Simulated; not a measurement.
# The cost of calculations on C5H4Cl2F4O2Ti

C5H4Cl2F4O2Ti has 18 atoms, and is taken here with a charge of −1 and with spin multiplicity 2. A run at the B3LYP5/ANO-RCC-VTZP level (513 basis functions) finished in 11 s, on one NVIDIA H100 GPU and 11 threads of an AMD EPYC 7R13 (Zen 3). Every run below took under a minute.

Neighbour distances include: Ti–Cl 2.19 to 2.21 Å, Ti–F 1.74 Å, Ti–O 1.92 to 2.07 Å, C–F 1.32 to 1.34 Å. Single point with forces, computed with an electronic-structure code. Settings: ANO-RCC-VTZP (513 functions); unrestricted; no search from other starts. B3LYP5 took 11 s on one NVIDIA H100 GPU and 11 threads of an AMD EPYC 7R13 (Zen 3). Result: energy −2520.63557 hartree.

Another geometry was used too. Neighbour distances include: Ti–Cl 2.45 to 2.48 Å, Ti–F 1.95 Å, Ti–O 2.15 to 2.32 Å, C–F 1.48 to 1.50 Å. The geometry need not be a minimum. Single point with forces, computed with an electronic-structure code. Settings: pcseg-2 (510 functions); unrestricted; no search from other starts. ωB97 took 5.5 s on one NVIDIA H100 GPU and 11 threads of an AMD EPYC 7R13 (Zen 3). Result: energy −2513.05220 hartree.

The B3LYP5/ANO-RCC-VTZP run was launched with `dft run in.yaml --threads 11 --pin off --events-out ev --progress --plain --max-ram 110592MiB --backend cuda --devices 0, --max-vram 75GiB`.

Each time is the wall time of a single run on a shared host, where other jobs can slow it. The times of the program are those of a development build of December 2026. Results belong to these settings; their convergence is not shown here.
